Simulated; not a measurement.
# C3H7ClSi2 at 2 levels of theory: results, times and hardware

C3H7ClSi2 (SMILES C#CC[SiH]([SiH3])Cl) has 13 atoms, and is taken here as neutral and with spin multiplicity 1. A run at the r²SCAN-D4/def2-SVP level (131 basis functions) finished in 2.0 s, on 4 threads of an Arm Neoverse V1.

Neighbour distances include: Si–Cl 2.05 Å, Si–Si 2.32 Å, Si–C 1.92 Å, C–C 1.20 to 1.44 Å. Single points, computed with an electronic-structure code. Each one ran with 4 threads of an Arm Neoverse V1.
- r²SCAN-D4 (def2-SVP, 131 functions; no search from other starts): 2.0 s; energy −1157.12262 hartree
- HF (STO-3G, 49 functions): 0.22 s; energy −1142.07788 hartree

No cost ratio is given, since the runs differ in settings.

The r²SCAN-D4/def2-SVP run was launched with `dft run input.yaml --threads 4 --pin off --max-ram 7830MiB --events-out events.jsonl --progress --plain --runs-dir runs`.

Times are wall-clock times, each measured once on a host shared with other jobs, which makes it rough. The times of the program are those of a development build of December 2026. Unless noted, its times include a search for a lower state from other starts. Results belong to these settings; their convergence is not shown here.
